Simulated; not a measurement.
# Timings for GaSiH4OF: HF and r²SCAN

GaSiH4OF (SMILES [F][GaH2-][O+]=[SiH2]) has 8 atoms, and is taken here as neutral and with spin multiplicity 1. A run at the r²SCAN-D4/def2-SVP level (98 basis functions) finished in 5.1 s, on 1 thread of an Arm Neoverse N1.

Neighbour distances include: Ga–F 1.76 Å, Ga–O 2.10 Å, Si–O 1.52 Å, Ga–H 1.54 Å. Single points, run with an electronic-structure code. Each one ran with 1 thread of an Arm Neoverse N1.
- r²SCAN-D4 (def2-SVP, 98 functions; no search from other starts): 5.1 s; energy −2391.25782 hartree, HOMO–LUMO gap 2.33 eV
- HF (STO-3G, 41 functions): 0.67 s; energy −2360.64312 hartree

No cost ratio is given, since the runs differ in settings.

The r²SCAN-D4/def2-SVP run was launched with `dft run input.yaml --threads 1 --pin off --max-ram 2610MiB --events-out events.jsonl --progress --plain --runs-dir runs`.

Each time is the wall time of a single run on a shared host, where other jobs can slow it. The times of the program are those of a development build of December 2026. Unless noted, its times include a search for a lower state from other starts. The results hold for the settings shown, and need not be converged.
